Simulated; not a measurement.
# What PBE and CCSD(T) cost for GaNH6

GaNH6 has 8 atoms, and is taken here with a charge of −1 and with spin multiplicity 2. A run at the CCSD(T)/aug-cc-pVDZ level (113 basis functions) needed 3.0 min, on 1 thread of an Arm Neoverse V2. Every run below took under five minutes.

Neighbour distances: Ga–N 2.15 Å, Ga–H 1.58 Å, N–H 1.01 Å. Single points, run with an electronic-structure code. Settings: unrestricted. Each one ran with 1 thread of an Arm Neoverse V2.

| Method | Basis | Energy (hartree) | Correlation energy (hartree) | Wall time | Notes |
| --- | --- | --- | --- | --- | --- |
| PBE | aug-cc-pVDZ (113 functions) | −1982.80974 | – | 21 s |  |
| SVWN5 | aug-cc-pVDZ (113 functions) | −1979.66094 | – | 11 s |  |
| HF | aug-cc-pVDZ (113 functions) | −1981.14651 | – | 28 s |  |
| B3LYP | 6-31G* (62 functions) | −1982.93065 | – | 8.7 s |  |
| MP2 | aug-cc-pVDZ (113 functions) | −1981.46830 | −0.32179 | 20 s | 10 frozen orbitals |
| CCSD(T) | aug-cc-pVDZ (113 functions) | −1981.51849 | −0.37198 | 3.0 min | 10 frozen orbitals |

No ratio to PBE/aug-cc-pVDZ is drawn for B3LYP/6-31G*, MP2/aug-cc-pVDZ or CCSD(T)/aug-cc-pVDZ, because of different settings or searches for a lower state. The highest filled level lies above zero in at least one run, where the extra charge is then held only by the finite basis. MP2/aug-cc-pVDZ gives 87 % of the correlation energy of CCSD(T)/aug-cc-pVDZ.

The CCSD(T)/aug-cc-pVDZ run was launched with `dft run molecule.yaml --threads 1 --pin off --max-ram 2610MiB --events-out events.jsonl --progress --plain --runs-dir runs`.

Each time is the wall time of a single run on a shared host, where other jobs can slow it. The program was a development build of December 2026, and later builds may differ in speed. Unless noted, its times include a search for a lower state from other starts. The results hold for the settings shown, and need not be converged.
